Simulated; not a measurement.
# What PBE and r²SCAN cost for KHg

The system is a crystal of composition KHg. A relaxation of cell and atoms at the r²SCAN level (2 atoms, 12×12×14 k mesh) took 4.5 min, on 1 thread of a virtual AMD Turin (Zen 5). Every run below took under five minutes.

Starting cell: 2 atoms, space group P-6m2, edges of 4.358, 4.358 and 4.250 Å, angles of 90°, 90° and 120°, 34.95 Å³ per atom. Relaxations of cell and atoms, run with an electronic-structure code. Settings: a 12×12×14 k mesh; no spin polarisation.

| Method | Basis | Relaxed volume (Å³/atom) | Gap (eV) | Wall time | Hardware |
| --- | --- | --- | --- | --- | --- |
| PBE | PAW, 420 eV | 44.21 | none | 86 s | 1 thread, AMD EPYC 9R45 (Zen 5) |
| r²SCAN | PAW, 500 eV | 40.73 | none | 4.5 min | 1 thread, virtual AMD Turin (Zen 5) |

No ratio is drawn from the two times, since the runs differ in hardware and settings.

The r²SCAN run was launched with `dft run input.yaml --threads 1 --pin off --max-ram 3072MiB --backend cpu --events-out ev --progress --plain --runs-dir out`.

Each time is the wall time of a single run on a host shared with other jobs, which makes it rough. The times of the program are those of a development build of December 2026. The results hold for the settings shown, and need not be converged.
